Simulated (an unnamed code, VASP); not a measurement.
# What HSE06 cost for Sn5Ge3O16

The system is a periodic cell of composition Sn5Ge3O16. A run at the HSE06 level (72 atoms, 1×1×1 k mesh) took 5.1 min in the unnamed code, on 7 threads of an Arm Neoverse V2.

Cell: 72 atoms, space group P1, edges of 9.295, 9.333 and 9.245 Å, angles of 90°, 11.14 Å³ per atom. Single point with forces, populations and analysis of states, run with the unnamed code. Settings: plane waves to 420 eV with PAW; a 1×1×1 k mesh; no spin polarisation. HSE06 took 5.1 min on 7 threads of an Arm Neoverse V2. Result: gap 2.82 eV, largest force 0.196 eV/Å.

The cell is the same as above. Single point with forces and stress, computed with VASP 6.6.1. Settings: plane waves to 600 eV with PAW (Ge_d, O, Sn_d); a 1×1×1 shifted k mesh; no spin polarisation. PBEsol result: gap 3.88 eV, pressure 0.3 GPa, largest force 0.062 eV/Å.

Each time is the wall time of a single run on a host shared with other jobs, which makes it rough. The times of the unnamed code are those of a development build of December 2026. Gaps are read on the k mesh, which can miss the band edges. Results belong to these settings; their convergence is not shown here.
